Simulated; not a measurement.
C4K at 12 levels of theory: results, times and hardware

C4K has 5 atoms, and is taken here as neutral and with spin multiplicity 2. A run at the CCSD(T)/def2-TZVPP level (157 basis functions) finished in 2.4 min, on 2 threads of an Arm Neoverse V2, building on an earlier run.

Neighbour distances: K–C 2.82 to 3.07 Å, C–C 1.29 to 1.34 Å. Single points, computed with an electronic-structure code. Settings: unrestricted; no search from other starts. Each run used 2 threads of an Arm Neoverse V2.

Method     Basis                       Energy (hartree)  Correlation energy (hartree)  Dipole (D)  Wall time  Notes
BLYP-D4    def2-TZVP (157 functions)   −752.15923        –                             –           9.0 s      started from an earlier run
PBE-D4     def2-TZVP (157 functions)   −751.77868        –                             –           8.5 s      started from an earlier run
B97M-V     def2-TZVP (157 functions)   −752.05020        –                             –           38 s       started from an earlier run
r²SCAN-D4  def2-TZVP (157 functions)   −752.06400        –                             –           20 s       started from an earlier run
HF         6-31G (63 functions)        −750.33478        –                             –           1.1 s
HSE06-D4   def2-TZVP (157 functions)   −751.80717        –                             –           11 s       started from an earlier run
PBE0-D4    def2-TZVP (157 functions)   −751.82354        –                             –           11 s       started from an earlier run
ωB97M-V    def2-TZVP (157 functions)   −752.11537        –                             9.07        45 s       started from an earlier run; also forces
B2PLYP     def2-TZVP (157 functions)   −751.90813        –                             –           10 s       9 frozen orbitals; started from an earlier run
MP2        def2-TZVP (157 functions)   −751.17819        −0.69394                      –           4.4 s      9 frozen orbitals; started from an earlier run
RPA@PBE    def2-TZVP (157 functions)   −751.58159        −1.14573                      –           6.5 s      9 frozen orbitals; started from an earlier run
CCSD(T)    def2-TZVPP (157 functions)  −751.26088        −0.77663                      –           2.4 min    9 frozen orbitals; started from an earlier run

No ratio to PBE-D4/def2-TZVP is drawn for the higher levels, because of different settings or a start from an earlier run. ⟨S²⟩ of the unrestricted determinant reaches 1.04, against 0.75 for a pure spin state.

The CCSD(T)/def2-TZVPP run was launched with:
    dft run in.yaml --threads 2 --pin off --events-out ev --progress --plain --max-ram 4352MiB

Each time is the wall time of a single run on a shared host, where other jobs can slow it. The program was a development build of December 2026, and later builds may differ in speed. The results hold for the settings shown, and need not be converged.
